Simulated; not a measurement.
# How long does PBE0 take for CH3BrFSi?

CH3BrFSi has 7 atoms, and is taken here with a charge of −1 and with spin multiplicity 1. A run at the PBE0/ANO-RCC-VTZP level (179 basis functions) finished in 89 s, on 4 threads of an Intel Xeon Platinum 8581C (Emerald Rapids). Every run below took under five minutes.

Neighbour distances: Si–Br 2.23 Å, Si–F 1.60 Å, Si–C 1.86 Å, C–H 1.09 Å. Single point with forces, computed with an electronic-structure code. Settings: ANO-RCC-VTZP (179 functions). PBE0 took 89 s on 4 threads of an Intel Xeon Platinum 8581C (Emerald Rapids). Result: energy −3035.88499 hartree.

Another geometry was used too. Neighbour distances: Si–Br 2.26 Å, Si–F 1.55 Å, Si–C 1.91 Å, C–H 1.07 to 1.17 Å. The geometry need not be a minimum. Single point with forces, run with an electronic-structure code. Settings: ANO-RCC-VTZP (179 functions). r²SCAN-D3(BJ)-ATM took 3.9 s on 4 threads of an Intel Xeon Platinum 8581C (Emerald Rapids). Result: energy −3036.32520 hartree.

The PBE0 run was launched with `dft run in.yaml --threads 4 --pin off --events-out ev --progress --plain --max-ram 10444MiB`.

Each time is the wall time of a single run on a host shared with other jobs, which makes it rough. The program was a development build of December 2026, and later builds may differ in speed. Unless noted, its times include a search for a lower state from other starts. Results belong to these settings; their convergence is not shown here.
